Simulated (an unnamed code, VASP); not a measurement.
# What PBE and r²SCAN cost for CsVI3

The system is a crystal of composition CsVI3. A relaxation of cell and atoms at the r²SCAN level (5 atoms, 6×6×6 k mesh) needed 34 min in VASP, with 1 MPI rank on an AMD EPYC (Zen 5).

Starting cell: 5 atoms, space group Pm-3m, edges of 5.735 Å, angles of 90°, 37.73 Å³ per atom. Relaxation of cell and atoms, computed with VASP 6.6.1. Further output: populations. Settings: plane waves to 550 eV with PAW (Cs_sv, I, V_sv); a 6×6×6 k mesh; spin-polarised. r²SCAN took 34 min with 1 MPI rank on an AMD EPYC (Zen 5). Result: relaxed volume 38.76 Å³/atom, gap 1.35 eV, net moment 3.00 μB.

The time of r²SCAN includes a first relaxation with PBE, which took 9.6 min.

Starting cell: 5 atoms, space group Pm-3m, edges of 5.890 Å, angles of 90°, 40.88 Å³ per atom. Relaxation of cell and atoms, run with the unnamed code. Further output: populations. Settings: plane waves to 420 eV with PAW; a 2×2×2 k mesh; spin-polarised; PBE. Result: relaxed volume 64.06 Å³/atom, no gap, net moment 3.02 μB.

Each step of the r²SCAN run was launched with `mpirun -np 1 vasp_std > vasp.out`.

Times are wall-clock times, each measured once on a shared host, where other jobs can slow it. Gaps are read on the k mesh, which can miss the band edges. The 2×2×2 mesh is coarse, and a denser one would cost more. Results belong to these settings; their convergence is not shown here.
